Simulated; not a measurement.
# The cost of calculations on LiHf31HO64

The system is a supercell of composition LiHf31HO64. A run at the r²SCAN level (97 atoms, 1×1×1 k mesh) finished in 9.8 s, on one NVIDIA H100 GPU and 4 threads of an AMD EPYC 7R13 (Zen 3).

Cell: 97 atoms, edges of 10.323, 10.425 and 10.705 Å, angles of 90°, 99.7° and 90°, 11.71 Å³ per atom. Single points with forces, computed with an electronic-structure code. Settings: a 1×1×1 k mesh; spin-polarised; total moment held. Each run used one NVIDIA H100 GPU and 4 threads of an AMD EPYC 7R13 (Zen 3).
- PBE (plane waves to 420 eV with PAW (an earlier set); started from an earlier run): 7.5 s; gap 0.12 eV, largest force 0.026 eV/Å, net moment 2.00 μB
- r²SCAN (plane waves to 500 eV with PAW (an earlier set)): 9.8 s; gap 0.16 eV, largest force 0.410 eV/Å, net moment 2.00 μB

No ratio is drawn from the two times, since the runs differ in settings.

Times are wall-clock times, each measured once on a shared host, where other jobs can slow it. Other jobs may have used the GPU too. The times of the program are those of a development build of December 2026. With spin, its times can include a search for a lower state. Gaps lie between the cell's highest filled and lowest empty level on the k mesh. Results belong to these settings; their convergence is not shown here.
